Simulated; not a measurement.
# Timings for Si3S5: PBE, CCSD(T) and more

Si3S5 has 8 atoms, and is taken here as neutral and with spin multiplicity 1. A run at the CCSD(T)/def2-SVP level (144 basis functions) needed 15 s, on 4 threads of an Arm Neoverse V2, building on an earlier run.

Neighbour distances: Si–S 1.96 to 2.53 Å. Single points, run with an electronic-structure code. Settings: no search from other starts; started from an earlier run. Each run used 4 threads of an Arm Neoverse V2.

| Method | Basis | Energy (hartree) | Correlation energy (hartree) | HOMO–LUMO gap (eV) | Dipole (D) | Wall time | Notes |
| --- | --- | --- | --- | --- | --- | --- | --- |
| PBE-D4 | def2-TZVP (296 functions) | −2858.50412 | – | 1.42 | 4.15 | 6.5 s | also forces |
| r²SCAN-D4 | def2-TZVP (296 functions) | −2859.54909 | – | 1.67 | – | 13 s |  |
| HSE06-D4 | def2-TZVP (296 functions) | −2858.66501 | – | 2.35 | – | 12 s |  |
| PBE0-D4 | def2-TZVP (296 functions) | −2858.71946 | – | 3.10 | – | 14 s |  |
| r²SCANh-D4 | def2-TZVP (296 functions) | −2859.53062 | – | 2.31 | – | 19 s |  |
| B2PLYP | def2-TZVP (296 functions) | −2858.74583 | – | – | – | 17 s | 40 frozen orbitals |
| MP2 | def2-TZVP (296 functions) | −2855.88055 | −1.17386 | – | – | 9.5 s | 40 frozen orbitals |
| CCSD(T) | def2-SVP (144 functions) | −2854.69989 | −1.00307 | – | – | 15 s | 40 frozen orbitals |

No ratio to PBE-D4/def2-TZVP is drawn for the higher levels, since the runs differ in settings.

The CCSD(T)/def2-SVP run was launched with `dft run in.yaml --threads 4 --pin off --events-out ev --progress --plain --max-ram 4787MiB`.

Times are wall-clock times, each measured once on a host shared with other jobs, which makes it rough. The program was a development build of December 2026, and later builds may differ in speed. The results hold for the settings shown, and need not be converged.
